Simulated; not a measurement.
# What PBE and r²SCAN cost for MgLuCrS4

The system is a periodic cell of composition MgLuCrS4. A run at the r²SCAN level (14 atoms, 5×5×5 k mesh) finished in 31 min, on 1 thread of an Arm Neoverse N1.

Cell: 14 atoms, edges of 7.495, 7.495 and 7.432 Å, angles of 119.6°, 119.6° and 60.7°, 21.32 Å³ per atom. Single points with forces, stress, populations and field gradients, run with an electronic-structure code. Settings: a 5×5×5 k mesh; spin-polarised. Hardware for each run: 1 thread of an Arm Neoverse N1.

| Method | Basis | Gap (eV) | Pressure (GPa) | Largest force (eV/Å) | Net moment (μB) | Wall time |
| --- | --- | --- | --- | --- | --- | --- |
| PBE | PAW, 420 eV | 0.84 | −0.1 | 0.070 | 6.00 | 16 min |
| r²SCAN | PAW, 500 eV | 1.46 | −0.8 | 0.165 | 6.00 | 31 min |

No ratio is drawn from the two times, since the runs differ in settings.

The r²SCAN run was launched with `dft run input.yaml --threads 1 --pin off --max-ram 3072MiB --backend cpu --events-out ev --progress --plain --runs-dir out`.

Times are wall-clock times, each measured once on a host shared with other jobs, which makes it rough. The program was a development build of December 2026, and later builds may differ in speed. With spin, its times can include a search for a lower state. Gaps are read on the k mesh, which can miss the band edges. Results belong to these settings; their convergence is not shown here.
